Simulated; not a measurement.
# B7H6: results and run times by method

B7H6 has 13 atoms, and is taken here with a charge of +1 and with spin multiplicity 3, which need not be its ground state. A run at the PBE0-D4/def2-TZVP level (253 basis functions) took 20 s, on 4 threads of an Arm Neoverse V2. Every run below took under five minutes.

Neighbour distances: B–B 1.59 to 1.84 Å, B–H 1.19 to 1.20 Å. Single points, run with an electronic-structure code. Settings: def2-TZVP (253 functions); unrestricted; no search from other starts. Hardware for each run: 4 threads of an Arm Neoverse V2.
- PBE-D4 (started from an earlier run): 7.5 s; energy −176.88818 hartree
- PBE0-D4: 20 s; energy −176.92786 hartree
- ωB97M-V (started from an earlier run): 2.9 min; energy −177.04818 hartree

No ratio to PBE-D4 is drawn for PBE0-D4 or ωB97M-V, because of different settings or a start from an earlier run.

The PBE0-D4 run was launched with `dft run in.yaml --threads 4 --pin off --events-out ev --progress --plain --max-ram 4787MiB`.

Each time is the wall time of a single run on a host shared with other jobs, which makes it rough. The times of the program are those of a development build of December 2026. The results hold for the settings shown, and need not be converged.
